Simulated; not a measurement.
# C2H2KLi at 2 levels of theory: results, times and hardware

C2H2KLi has 6 atoms, and is taken here as neutral and with spin multiplicity 1. A run at the r²SCAN-D4/def2-SVP level (71 basis functions) needed 2.2 s, on 1 thread of an Arm Neoverse V1. Every run below took under ten seconds.

Neighbour distances: K–C 2.55 Å, C–C 1.24 Å, Li–C 1.95 Å. No bond of normal length joins C2KLi, H and H, which come within 0.79 Å. Single points, computed with an electronic-structure code. Each one ran with 1 thread of an Arm Neoverse V1.
- r²SCAN-D4 (def2-SVP, 71 functions; no search from other starts): 2.2 s; energy −684.51511 hartree
- HF (STO-3G, 30 functions): 0.18 s; energy −676.24133 hartree

No cost ratio is given, since the runs differ in settings.

The r²SCAN-D4/def2-SVP run was launched with `dft run input.yaml --threads 1 --pin off --max-ram 2610MiB --events-out events.jsonl --progress --plain --runs-dir runs`.

Each time is the wall time of a single run on a shared host, where other jobs can slow it. The program was a development build of December 2026, and later builds may differ in speed. Unless noted, its times include a search for a lower state from other starts. Results belong to these settings; their convergence is not shown here.
